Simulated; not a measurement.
# What PBE and RPA@PBE cost for Sn6P

Sn6P has 7 atoms, and is taken here with a charge of +1 and with spin multiplicity 1. A run at the RPA@PBE/def2-TZVP level (337 basis functions) finished in 45 s, on 4 threads of an Arm Neoverse V1, building on an earlier run. Every run below took under a minute.

Neighbour distances: Sn–Sn 3.01 to 3.21 Å, Sn–P 2.56 to 2.74 Å. Single points, run with an electronic-structure code. Settings: def2-TZVP (337 functions); no search from other starts; core potential; started from an earlier run. Hardware for each run: 4 threads of an Arm Neoverse V1.
- PBE-D4 (also forces): 12 s; energy −1627.10227 hartree, HOMO–LUMO gap 0.81 eV
- B97M-V: 44 s; energy −1627.10074 hartree, HOMO–LUMO gap 0.94 eV
- r²SCAN-D4: 23 s; energy −1627.67516 hartree, HOMO–LUMO gap 0.95 eV
- PBE0-D4: 35 s; energy −1627.14660 hartree, HOMO–LUMO gap 1.95 eV
- B2PLYP (29 frozen orbitals): 46 s; energy −1625.85286 hartree
- RPA@PBE (29 frozen orbitals): 45 s; energy −1623.45947 hartree, correlation energy −2.74558 hartree

No ratio to PBE-D4 is drawn for the higher levels, since the runs differ in settings.

The RPA@PBE run was launched with `dft run in.yaml --threads 4 --pin off --events-out ev --progress --plain --max-ram 4787MiB`.

Times are wall-clock times, each measured once on a host shared with other jobs, which makes it rough. The program was a development build of December 2026, and later builds may differ in speed. The results hold for the settings shown, and need not be converged.
